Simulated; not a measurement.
# How long does r²SCAN take for AlSeCl2F?

AlSeCl2F has 5 atoms, and is taken here as neutral and with spin multiplicity 1. A run at the r²SCAN-D4/def2-SVP level (100 basis functions) took 2.3 s, on 1 thread of an Intel Xeon at 2.7 GHz. Every run below took under ten seconds.

Neighbour distances: Al–Se 2.42 Å, Se–F 2.11 Å, Al–Cl 2.02 Å, Al–F 1.82 Å. Single points, run with an electronic-structure code. Each one ran with 1 thread of an Intel Xeon at 2.7 GHz.
- r²SCAN-D4 (def2-SVP, 100 functions; no search from other starts): 2.3 s; energy −3663.52005 hartree, HOMO–LUMO gap 0.94 eV
- HF (STO-3G, 50 functions): 0.63 s; energy −3619.95697 hartree

No ratio is drawn from the two times, since the runs differ in settings.

The r²SCAN-D4/def2-SVP run was launched with `dft run input.yaml --threads 1 --pin off --max-ram 2610MiB --events-out events.jsonl --progress --plain --runs-dir runs`.

Times are wall-clock times, each measured once on a shared host, where other jobs can slow it. The times of the program are those of a development build of December 2026. Unless noted, its times include a search for a lower state from other starts. Results belong to these settings; their convergence is not shown here.
